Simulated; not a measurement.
# Tl2I at 8 levels of theory: results, times and hardware

Tl2I has 3 atoms, and is taken here with a charge of +1 and with spin multiplicity 3, which need not be its ground state. A run at the RPA@PBE/def2-TZVP level (150 basis functions) needed 54 s, on 4 threads of an Intel Xeon at 2.5 GHz, building on an earlier run. Every run below took under five minutes.

No bond of normal length joins Tl, Tl and I, which come within 3.88 Å. Single points, run with an electronic-structure code. Settings: def2-TZVP (150 functions); unrestricted; no search from other starts; core potential; started from an earlier run. Hardware for each run: 4 threads of an Intel Xeon at 2.5 GHz.

| Method | Energy (hartree) | Correlation energy (hartree) | Wall time | Notes |
| --- | --- | --- | --- | --- |
| BLYP-D4 | −642.45376 | – | 28 s |  |
| PBE-D4 | −642.58658 | – | 28 s |  |
| r²SCAN-D4 | −642.79078 | – | 78 s |  |
| HSE06-D4 | −642.52993 | – | 37 s |  |
| PBE0-D4 | −642.53052 | – | 19 s |  |
| ωB97M-V | −642.32519 | – | 61 s |  |
| MP2 | −640.66760 | −1.15780 | 1.8 min | 12 frozen orbitals |
| RPA@PBE | −640.94552 | −1.47909 | 54 s | 12 frozen orbitals |

No ratio to PBE-D4 is drawn for the higher levels, because of a start from an earlier run.

The RPA@PBE run was launched with `dft run in.yaml --threads 4 --pin off --events-out ev --progress --plain --max-ram 3916MiB`.

Times are wall-clock times, each measured once on a host shared with other jobs, which makes it rough. The times of the program are those of a development build of December 2026. The results hold for the settings shown, and need not be converged.
